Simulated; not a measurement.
# Al32CO47: results and run times by method

The system is a supercell of composition Al32CO47 with a charge of −1 per cell. A run at the HSE06 level (80 atoms, 1×1×1 k mesh) needed 24 s, on one NVIDIA H100 GPU and 4 threads of an AMD EPYC 7R13 (Zen 3), building on an earlier run.

Cell: 80 atoms, edges of 10.361 Å, angles of 55.3°, 8.76 Å³ per atom. Single points with forces, computed with an electronic-structure code. Settings: spin-polarised; total moment held. Each run used one NVIDIA H100 GPU and 4 threads of an AMD EPYC 7R13 (Zen 3).
- PBE (plane waves to 420 eV with PAW (an earlier set); 2×2×2 shifted mesh; started from an earlier run; also populations, field gradients and analysis of states): 12 s; gap 1.52 eV, largest force 0.052 eV/Å, net moment 1.00 μB
- r²SCAN (plane waves to 500 eV with PAW (an earlier set); 1×1×1 mesh): 2.9 s; gap 2.26 eV, largest force 0.110 eV/Å, net moment 1.00 μB
- HSE06 (plane waves to 420 eV with PAW (an earlier set); 1×1×1 mesh; started from an earlier run; also populations, field gradients and analysis of states): 24 s; gap 3.20 eV, largest force 0.180 eV/Å, net moment 1.00 μB

No ratio to PBE is drawn for r²SCAN or HSE06, since the runs differ in settings.

Times are wall-clock times, each measured once on a host shared with other jobs, which makes it rough. Other jobs may have used the GPU too. The program was a development build of December 2026, and later builds may differ in speed. With spin, its times can include a search for a lower state. Gaps lie between the cell's highest filled and lowest empty level on the k mesh. The 1×1×1 mesh is coarse, and a denser one would cost more. The results hold for the settings shown, and need not be converged.
